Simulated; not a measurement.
# IrBr2F at 2 levels of theory: results, times and hardware

The system is a periodic cell of composition IrBr2F. A run at the r²SCAN level (8 atoms, 6×6×4 k mesh) finished in 6.9 min, on 1 thread of an AMD EPYC 9R45 (Zen 5). Every run below took under ten minutes.

Cell: 8 atoms, edges of 5.096, 5.144 and 7.449 Å, angles of 89.7°, 79.8° and 90°, 24.02 Å³ per atom. Single points with forces, stress, bands on a path, DOS, populations and fields on a grid, run with an electronic-structure code. Settings: a 6×6×4 k mesh. Each run used 1 thread of an AMD EPYC 9R45 (Zen 5).

| Method | Basis | Gap (eV) | Pressure (GPa) | Largest force (eV/Å) | Net moment (μB) | Wall time | Notes |
| --- | --- | --- | --- | --- | --- | --- | --- |
| PBE+SOC | fully relativistic PAW, 420 eV | none | 0.7 | 0.165 | – | 3.9 min | noncollinear spin |
| r²SCAN | PAW, 500 eV | none | −2.0 | 0.404 | 1.17 | 6.9 min | spin-polarised; also Bader charges |

No ratio is drawn from the two times, since the runs differ in settings.

The r²SCAN run was launched with `dft run input.yaml --threads 1 --pin off --max-ram 2560MiB --backend cpu --events-out ev --progress --plain --runs-dir out`.

Times are wall-clock times, each measured once on a host shared with other jobs, which makes it rough. The program was a development build of December 2026, and later builds may differ in speed. With spin, its times can include a search for a lower state. Some runs may not have reached the lowest state. The results hold for the settings shown, and need not be converged.
